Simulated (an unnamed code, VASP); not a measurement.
# SnSe2 at 2 levels of theory: results, times and hardware

The system is a crystal of composition SnSe2. A relaxation of cell and atoms at the r²SCAN level (12 atoms, 6×6×6 k mesh) finished in 22 min in the unnamed code, on 2 threads of an Intel Xeon Platinum 8375C (Ice Lake).

Starting cell: 12 atoms, space group P4_2/mnm, edges of 7.612 Å, angles of 117.3°, 105.7° and 105.7°, 27.89 Å³ per atom. Relaxation of cell and atoms, computed with the unnamed code. Further output: fields on a grid. Settings: plane waves to 500 eV with PAW; a 6×6×6 k mesh; no spin polarisation. r²SCAN took 22 min on 2 threads of an Intel Xeon Platinum 8375C (Ice Lake). Result: relaxed volume 27.64 Å³/atom, gap 0.02 eV.

Another cell: 12 atoms, space group Imma, edges of 9.423 Å, angles of 132.2°, 110.2° and 89°, 46.09 Å³ per atom. Single point with forces, stress and fields on a grid, run with VASP 6.6.1. Settings: plane waves to 520 eV with PAW (Se, Sn_d); a 6×6×6 k mesh; no spin polarisation. LDA with 4 MPI ranks on a virtual AMD Turin. Result: no gap, pressure 0.1 GPa, largest force 0.029 eV/Å.

A busy host probably lengthened the run of LDA.

The r²SCAN run was launched with `dft run input.yaml --threads 2 --pin off --max-ram 5120MiB --backend cpu --events-out ev --progress --plain --runs-dir out`.

Each time is the wall time of a single run on a shared host, where other jobs can slow it. The unnamed code was a development build of December 2026, and later builds may differ in speed. Gaps are read on the k mesh, which can miss the band edges. Results belong to these settings; their convergence is not shown here.
